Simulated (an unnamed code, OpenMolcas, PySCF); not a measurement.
# SiH3F: results and run times by method

SiH3F has 5 atoms, and is taken here with a charge of +1 and with spin multiplicity 2.

Neighbour distances: Si–F 1.61 Å, Si–H 1.45 Å. Single points, run with the unnamed code. Settings: STO-3G (17 functions); unrestricted. Each one ran with 1 thread of an Arm Neoverse V1.

| Method | Energy (hartree) | Correlation energy (hartree) | Wall time | Notes |
| --- | --- | --- | --- | --- |
| BLYP | −385.92326 | – | 5.7 s |  |
| PBE | −385.72439 | – | 6.0 s |  |
| r²SCAN | −385.93753 | – | 21 s |  |
| HF | −385.08823 | – | 0.48 s |  |
| B3LYP | −385.98257 | – | 6.0 s |  |
| HSE06 | −385.77132 | – | 8.7 s |  |
| PBE0 | −385.78089 | – | 6.3 s |  |
| B2PLYP | −385.72816 | – | 36 s | 6 frozen orbitals |
| MP2 | −385.13257 | −0.04433 | 0.93 s | 6 frozen orbitals |
| CCSD(T) | −385.15923 | −0.07100 | 1.1 s | 6 frozen orbitals |
| CCSDT | −385.16004 | −0.07181 | 1.5 s | 6 frozen orbitals |
| CCSDT(Q) | −385.16009 | −0.07185 | 1.7 s | 6 frozen orbitals |
| CCSDTQ | −385.16010 | −0.07187 | 38 s | 6 frozen orbitals |
| full CI | −385.16010 | – | 2.4 s | 6 frozen orbitals |

No ratio to PBE is drawn for the higher levels, because of different settings or searches for a lower state. CCSDTQ lies 0.87 millihartree below CCSD(T).

Another geometry was used too. Neighbour distances: Si–F 1.60 Å, Si–H 1.48 Å. Single points, computed with the unnamed code. Settings: unrestricted.

| Method | Basis | Energy (hartree) | Wall time | Hardware | Notes |
| --- | --- | --- | --- | --- | --- |
| PBE | cc-pVDZ (47 functions) | −390.47362 | 3.5 s | 1 thread, AMD EPYC 7R13 (Zen 3) |  |
| r²SCAN | cc-pVTZ (106 functions) | −390.71456 | 13 s | 1 × NVIDIA H100 + 2 threads, AMD EPYC 7R13 (Zen 3) | also forces |
| PBE0 | cc-pVTZ (106 functions) | −390.55431 | 9.0 s | 1 × NVIDIA H100 + 2 threads, AMD EPYC 7R13 (Zen 3) | also forces |
| B2PLYP | cc-pVTZ (106 functions) | −390.59974 | 36 s | 1 × NVIDIA H100 + 2 threads, AMD EPYC 7R13 (Zen 3) | 6 frozen orbitals |

No ratio to PBE/cc-pVDZ is drawn for r²SCAN/cc-pVTZ, PBE0/cc-pVTZ or B2PLYP/cc-pVTZ, since the runs differ in hardware and settings.

Neighbour distances: Si–F 1.60 Å, Si–H 1.48 Å. Single points, run with OpenMolcas 26.06. Settings: STO-3G (17 functions). Each run used 1 thread of an Arm Neoverse V2.

| Method | Energy (hartree) | Notes |
| --- | --- | --- |
| PBE | −385.72464 | unrestricted |
| r²SCAN | −385.93659 | unrestricted |
| HF | −385.07741 | unrestricted |
| PBE0 | −385.77867 | unrestricted |
| CCSD(T) | −385.15782 | 6 frozen orbitals; restricted open-shell |

Another geometry was used too. Neighbour distances: Si–F 1.57 Å, Si–H 1.47 to 1.58 Å. Single points, run with PySCF 2.14.0 (with in-house routines). Settings: unrestricted. Each one ran with 1 thread of an AMD EPYC 7B13 (Zen 3).

| Method | Basis | Energy (hartree) | Correlation energy (hartree) | Notes |
| --- | --- | --- | --- | --- |
| HF | ma-def2-TZVP (94 functions) | −389.82083 | – | density fitting |
| M06-2X | def2-TZVP (86 functions) | −390.74846 | – | density fitting |
| MP2 | ma-def2-TZVP (94 functions) | −390.17433 | −0.35344 | 6 frozen orbitals |
| CCSD(T) | ma-def2-TZVP (94 functions) | −390.20538 | −0.38448 | 6 frozen orbitals |

No ratio to HF/ma-def2-TZVP is drawn for M06-2X/def2-TZVP, MP2/ma-def2-TZVP or CCSD(T)/ma-def2-TZVP, since the runs differ in settings. MP2/ma-def2-TZVP gives 92 % of the correlation energy of CCSD(T)/ma-def2-TZVP.

The CCSD(T)/STO-3G (OpenMolcas) run was launched with `pymolcas job.inp > job.log`.

Times are wall-clock times, each measured once on a host shared with other jobs, which makes it rough. Other jobs may have used the GPU too. The times of the unnamed code are those of a development build of December 2026. Unless noted, its times include a search for a lower state from other starts. Results belong to these settings; their convergence is not shown here.
